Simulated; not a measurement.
# CH6AlB2F at 2 levels of theory: results, times and hardware

CH6AlB2F (SMILES BC[BH][AlH][F]) has 11 atoms, and is taken here as neutral and with spin multiplicity 1. A run at the r²SCAN-D4/def2-SVP level (104 basis functions) needed 1.7 s, on 2 threads of an Arm Neoverse V2. Every run below took under ten seconds.

Neighbour distances include: Al–F 1.66 Å, Al–B 2.07 Å, B–C 1.56 to 1.57 Å, Al–H 1.56 Å. Single points, run with an electronic-structure code. Hardware for each run: 2 threads of an Arm Neoverse V2.

| Method | Basis | Energy (hartree) | Wall time | Notes |
| --- | --- | --- | --- | --- |
| r²SCAN-D4 | def2-SVP (104 functions) | −433.33322 | 1.7 s | no search from other starts |
| HF | STO-3G (35 functions) | −426.68942 | 0.12 s |  |

No ratio is drawn from the two times, since the runs differ in settings.

The r²SCAN-D4/def2-SVP run was launched with `dft run input.yaml --threads 2 --pin off --max-ram 4350MiB --events-out events.jsonl --progress --plain --runs-dir runs`.

Times are wall-clock times, each measured once on a host shared with other jobs, which makes it rough. The times of the program are those of a development build of December 2026. Unless noted, its times include a search for a lower state from other starts. The results hold for the settings shown, and need not be converged.
